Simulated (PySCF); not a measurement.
# The cost of calculations on C6H14NO

C6H14NO (SMILES CNC(C)([O-])C(C)C) has 22 atoms, and is taken here with a charge of −1 and with spin multiplicity 1. A run at the TPSSh-D3(BJ)/ma-def2-SVP level (214 basis functions) took 41 s in PySCF, on 1 thread of an AMD EPYC 7R43 (Zen 3).

Neighbour distances include: C–O 1.31 Å, C–N 1.44 to 1.53 Å, C–C 1.52 to 1.58 Å, N–H 1.02 Å. Single points, computed with PySCF 2.14.0 (with in-house routines). Settings: density fitting. Each run used 1 thread of an AMD EPYC 7R43 (Zen 3).

| Method | Basis | Energy (hartree) | HOMO–LUMO gap (eV) | Wall time |
| --- | --- | --- | --- | --- |
| BP86 | 6-31+G* (172 functions) | −367.04217 | 2.31 | 52 s |
| TPSSh-D3(BJ) | ma-def2-SVP (214 functions) | −366.83690 | 2.91 | 41 s |

No cost ratio is given, since the runs differ in settings. The highest filled level lies above zero in at least one run, where the extra charge is then held only by the finite basis.

Times are wall-clock times, each measured once on a shared host, where other jobs can slow it. The results hold for the settings shown, and need not be converged.
